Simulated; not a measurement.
# How long does B3LYP take for CHBOS?

CHBOS has 5 atoms, and is taken here as neutral and with spin multiplicity 1. A run at the B3LYP-D4/def2-TZVPP level (149 basis functions) finished in 1.6 s, on 2 threads of an Arm Neoverse V2.

Neighbour distances: C–O 1.16 Å, B–C 1.56 Å, S–H 1.34 Å. No bond of normal length joins CBO and HS, which come within 2.24 Å. Single points, run with an electronic-structure code. Settings: def2-TZVPP (149 functions). Each one ran with 2 threads of an Arm Neoverse V2.

| Method | Energy (hartree) | HOMO–LUMO gap (eV) | Wall time |
| --- | --- | --- | --- |
| PBE-D4 | −536.47378 | – | 2.8 s |
| r²SCAN-D4 | −536.68862 | – | 5.5 s |
| B3LYP-D4 | −536.81815 | – | 1.6 s |
| PBE0-D4 | −536.47796 | 2.32 | 1.7 s |
| ωB97M-V | −536.70676 | – | 7.5 s |

With matching settings and hardware, r²SCAN-D4 took about 2.0 times as long as PBE-D4, and ωB97M-V about 2.7 times.

The B3LYP-D4 run was launched with `dft run in.yaml --threads 2 --pin off --events-out ev --progress --plain --max-ram 4352MiB`.

Each time is the wall time of a single run on a shared host, where other jobs can slow it. The program was a development build of December 2026, and later builds may differ in speed. Unless noted, its times include a search for a lower state from other starts. The results hold for the settings shown, and need not be converged.
